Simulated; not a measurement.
What PBE and PBE0 cost for GeSiH4ClF3

GeSiH4ClF3 has 10 atoms, and is taken here as neutral and with spin multiplicity 1. A geometry optimisation at the PBE0/def2-SVP level (130 basis functions) finished in 55 s, on 4 threads of an Arm Neoverse V2. Every run below took under a minute.

Neighbour distances at the start include: Ge–Cl 2.15 Å, Ge–Si 2.33 Å, Ge–F 1.72 to 1.73 Å, Si–H 1.49 Å. No bond of normal length joins GeSiH3ClF2 and HF, which come within 2.13 Å. Geometry optimisation, run with an electronic-structure code. Settings: def2-SVP (130 functions). PBE0 took 55 s on 4 threads of an Arm Neoverse V2. Result: energy −3127.20194 hartree, dipole 2.30 D.

Another geometry was used too. Neighbour distances include: Ge–Cl 2.17 Å, Ge–Si 2.40 Å, Ge–F 1.77 Å, Si–H 1.50 Å. No bond of normal length joins GeSiH3ClF2 and HF, which come within 4.48 Å. Single point with forces, run with an electronic-structure code. Settings: def2-SVPD (190 functions). PBE-D4 took 9.2 s on 1 thread of an Arm Neoverse V2. Result: energy −3127.12434 hartree, dipole 4.36 D.

The PBE0/def2-SVP run was launched with:
    dft run input.yaml --threads 4 --pin off --max-ram 5120MiB --backend cpu --events-out ev --progress --plain --runs-dir out

Each time is the wall time of a single run on a shared host, where other jobs can slow it. The times of the program are those of a development build of December 2026. Unless noted, its times include a search for a lower state from other starts. The results hold for the settings shown, and need not be converged.
